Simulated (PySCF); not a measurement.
# Timings for C6H9Br: PBE0 and B3LYP

C6H9Br (SMILES CCC12CC1C2Br) has 16 atoms, and is taken here as neutral and with spin multiplicity 1. A TDDFT calculation at the B3LYP/def2-SVPD level (233 basis functions) finished in 2.0 min in PySCF, on 1 thread of an Intel Xeon at 2.5 GHz. Every run below took under five minutes.

Neighbour distances: C–Br 1.96 Å, C–C 1.47 to 1.52 Å, C–H 1.09 to 1.10 Å. TDDFT calculation with polarisability, run with PySCF 2.14.0 (with in-house routines). Settings: def2-SVPD (233 functions); density fitting; continuum solvent, acetone. B3LYP (6 singlets) took 2.0 min on 1 thread of an Intel Xeon at 2.5 GHz. Result: lowest singlet excitation 6.00 eV, HOMO–LUMO gap 6.85 eV.

Another geometry was used too. Neighbour distances: C–Br 1.97 Å, C–C 1.48 to 1.53 Å, C–H 1.07 to 1.09 Å. TDDFT calculation with polarisability, run with PySCF 2.14.0 (with in-house routines). Settings: def2-SVPD (233 functions); density fitting. PBE0 (6 singlets and 2 triplets) took 48 s on 1 thread of an Arm Neoverse V1. Result: lowest singlet excitation 6.02 eV, HOMO–LUMO gap 7.54 eV.

Each time is the wall time of a single run on a shared host, where other jobs can slow it. Results belong to these settings; their convergence is not shown here.
